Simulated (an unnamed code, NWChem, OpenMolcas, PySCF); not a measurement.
# Timings for CH3BCl2O: PBE, CCSD(T) and more

CH3BCl2O (SMILES COB(Cl)Cl) has 8 atoms, and is taken here as neutral and with spin multiplicity 1.

Neighbour distances: B–Cl 1.75 to 1.76 Å, C–O 1.42 Å, B–O 1.33 Å, C–H 1.09 Å. Single points, computed with the unnamed code. Settings: def2-SVP (93 functions). Each run used 1 thread of an Arm Neoverse V1.

| Method | Energy (hartree) | Correlation energy (hartree) | HOMO–LUMO gap (eV) | Wall time | Notes |
| --- | --- | --- | --- | --- | --- |
| PBE | −1059.56985 | – | 6.39 | 7.8 s |  |
| SVWN5 | −1055.97727 | – | 6.27 | 4.8 s |  |
| r²SCAN | −1059.98796 | – | 7.15 | 17 s |  |
| HF | −1057.90186 | – | 16.13 | 3.3 s |  |
| B3LYP | −1060.15301 | – | 8.33 | 9.3 s |  |
| CAM-B3LYP | −1060.08374 | – | 11.39 | 9.6 s |  |
| ωB97M-V | −1060.02940 | – | 13.24 | 84 s |  |
| B2PLYP | −1059.68809 | – | – | 14 s | 13 frozen orbitals |
| MP2 | −1058.57323 | −0.67138 | – | 3.9 s | 13 frozen orbitals |
| RPA@PBE0 | −1058.84877 | −0.96934 | – | 15 s | 13 frozen orbitals |
| CCSD(T) | −1058.63566 | −0.73381 | – | 30 s | 13 frozen orbitals |

At the same numerical settings on the same kind of machine, ωB97M-V took about 18 times as long as SVWN5, MP2 about 0.81 times and RPA@PBE0 about 3.1 times. A ratio under one can come from fewer iterations or a quieter host. No ratio to SVWN5 is drawn for r²SCAN, B2PLYP or CCSD(T), because of different settings or possibly different loads on the hosts. MP2 gives 91 % of the correlation energy of CCSD(T).

The geometry is the same as above. Single points, run with OpenMolcas 26.06. Settings: def2-SVP (93 functions). Hardware for each run: 1 thread of an AMD EPYC 7R43 (Zen 3).

| Method | Energy (hartree) | Correlation energy (hartree) | HOMO–LUMO gap (eV) | Dipole (D) | Notes |
| --- | --- | --- | --- | --- | --- |
| PBE | −1059.56985 | – | 6.39 | 2.37 | also forces |
| r²SCAN | −1059.98794 | – | 7.15 | 2.52 | also forces |
| HF | −1057.90186 | – | 16.13 | 2.65 | also forces |
| B3LYP | −1060.15301 | – | 8.33 | 2.40 | also forces |
| B2PLYP | −1059.68809 | – | – | – | 13 frozen orbitals |
| MP2 | −1058.57323 | −0.67138 | – | – | 13 frozen orbitals |
| CCSD(T) | −1058.63566 | −0.73381 | – | – | 13 frozen orbitals |

MP2 gives 91 % of the correlation energy of CCSD(T).

The geometry is the same as above. Single points, run with NWChem 7.3.0. Settings: def2-SVP (93 functions). Each run used 1 thread of an Intel Xeon Platinum 8488C (Sapphire Rapids).

| Method | Energy (hartree) | Correlation energy (hartree) | HOMO–LUMO gap (eV) | Dipole (D) | Notes |
| --- | --- | --- | --- | --- | --- |
| PBE | −1059.56985 | – | 6.39 | 2.37 | also forces |
| HF | −1057.90186 | – | – | – | also forces |
| B3LYP | −1060.15301 | – | 8.33 | 2.40 | also forces |
| MP2 | −1058.57323 | −0.67138 | – | – | 13 frozen orbitals; also forces |
| CCSD(T) | −1058.63566 | −0.73381 | – | – | 13 frozen orbitals |

On like hardware and at like settings, B3LYP took about as long as PBE. No ratio to PBE is drawn for MP2 or CCSD(T), since the runs differ in settings. MP2 gives 91 % of the correlation energy of CCSD(T).

Neighbour distances: B–Cl 1.75 to 1.76 Å, C–O 1.42 Å, B–O 1.33 Å, C–H 1.09 Å. Single points, run with PySCF 2.14.0. Settings: def2-TZVPP (219 functions); density fitting. Each one ran with 2 threads of an Intel Xeon 6975P-C (Granite Rapids).

| Method | Energy (hartree) | Correlation energy (hartree) | HOMO–LUMO gap (eV) | Dipole (D) | Notes |
| --- | --- | --- | --- | --- | --- |
| PBE-D4 | −1060.05354 | – | 6.19 | 2.30 |  |
| r²SCAN-D4 | −1060.46274 | – | 6.88 | 2.35 |  |
| B3LYP-D4 | −1060.64370 | – | 8.13 | 2.35 |  |
| PBE-QIDH | −1059.94769 | – | – | – | 13 frozen orbitals |
| MP2 | −1059.25614 | −0.88059 | – | – | 13 frozen orbitals |
| CCSD(T) | −1059.34106 | −0.96550 | – | – | 13 frozen orbitals |

MP2 gives 91 % of the correlation energy of CCSD(T).

The CCSD(T)/def2-TZVPP run was launched with `python input.py`.

Each time is the wall time of a single run on a host shared with other jobs, which makes it rough. The times of the unnamed code are those of a development build of December 2026. Unless noted, its times include a search for a lower state from other starts. The results hold for the settings shown, and need not be converged.
